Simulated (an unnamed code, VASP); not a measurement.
# How long does r²SCAN take for Ti3H?

The system is a crystal of composition Ti3H. A relaxation of cell and atoms at the r²SCAN level (4 atoms, 6×6×6 k mesh) took 19 s in the unnamed code, on 1 thread of an Arm Neoverse V2.

Starting cell: 4 atoms, space group Pm-3m, edges of 3.648 Å, angles of 90°, 12.13 Å³ per atom. Relaxation of cell and atoms, run with the unnamed code. Settings: plane waves to 500 eV with PAW; a 6×6×6 k mesh; no spin polarisation. r²SCAN took 19 s on 1 thread of an Arm Neoverse V2. Result: relaxed volume 14.28 Å³/atom, no gap.

Starting cell: 4 atoms, space group Pm-3m, edges of 3.891 Å, angles of 90°, 14.73 Å³ per atom. Relaxation of cell and atoms, run with VASP 6.6.1. Settings: plane waves to 600 eV with PAW (H, Ti_sv); a 4×4×4 k mesh; no spin polarisation. PBE result: relaxed volume 15.66 Å³/atom, no gap.

The r²SCAN run was launched with `dft run input.yaml --threads 1 --pin off --max-ram 2560MiB --backend cpu --events-out ev --progress --plain --runs-dir out`.

Each time is the wall time of a single run on a shared host, where other jobs can slow it. The times of the unnamed code are those of a development build of December 2026. Results belong to these settings; their convergence is not shown here.
